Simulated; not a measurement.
# The cost of calculations on C2H4Zn

C2H4Zn has 7 atoms, and is taken here as neutral and with spin multiplicity 1. A run at the CCSD(T)/def2-TZVPP level (182 basis functions) took 55 s, on 2 threads of an Arm Neoverse V1. Every run below took under a minute.

Neighbour distances: C–C 1.32 Å, C–H 1.08 Å. No bond of normal length joins C2H4 and Zn, which come within 3.64 Å. Single points, run with an electronic-structure code. Hardware for each run: 2 threads of an Arm Neoverse V1.

| Method | Basis | Energy (hartree) | Correlation energy (hartree) | HOMO–LUMO gap (eV) | Dipole (D) | Wall time | Notes |
| --- | --- | --- | --- | --- | --- | --- | --- |
| BLYP-D4 | def2-TZVPP (182 functions) | −1858.07704 | – | 4.35 | – | 2.8 s |  |
| revPBE-D4 | def2-TZVPP (182 functions) | −1857.88563 | – | 4.29 | – | 2.4 s |  |
| B97M-V | def2-TZVPP (182 functions) | −1857.65773 | – | 4.36 | – | 10 s |  |
| r²SCAN-D4 | def2-TZVPP (182 functions) | −1857.93803 | – | 4.76 | 0.38 | 4.8 s | also forces |
| HSE06-D4 | def2-TZVPP (182 functions) | −1857.65440 | – | 5.02 | – | 4.5 s |  |
| LC-ωPBE | def2-TZVPP (182 functions) | −1857.70907 | – | 9.94 | – | 2.5 s |  |
| PBE0-D4 | def2-TZVPP (182 functions) | −1857.66119 | – | 5.78 | – | 3.7 s |  |
| PBE-QIDH | def2-TZVPP (182 functions) | −1857.39243 | – | – | – | 5.5 s | 11 frozen orbitals |
| MP2 | def2-QZVPP (334 functions) | −1856.79842 | −0.88324 | – | – | 18 s | 11 frozen orbitals |
| RPA@PBE | def2-TZVPP (182 functions) | −1857.01439 | −1.19282 | – | – | 6.0 s | 11 frozen orbitals |
| CCSD(T) | def2-TZVPP (182 functions) | −1856.71051 | −0.83916 | – | – | 55 s | 11 frozen orbitals |

With matching settings and hardware, PBE-QIDH/def2-TZVPP took about 2.0 times as long as BLYP-D4/def2-TZVPP, RPA@PBE/def2-TZVPP about 2.1 times and CCSD(T)/def2-TZVPP about 20 times. No ratio to BLYP-D4/def2-TZVPP is drawn for r²SCAN-D4/def2-TZVPP or MP2/def2-QZVPP, since the runs differ in settings.

The CCSD(T)/def2-TZVPP run was launched with `dft run in.yaml --threads 2 --pin off --events-out ev --progress --plain --max-ram 4352MiB`.

Times are wall-clock times, each measured once on a host shared with other jobs, which makes it rough. The times of the program are those of a development build of December 2026. Unless noted, its times include a search for a lower state from other starts. Results belong to these settings; their convergence is not shown here.
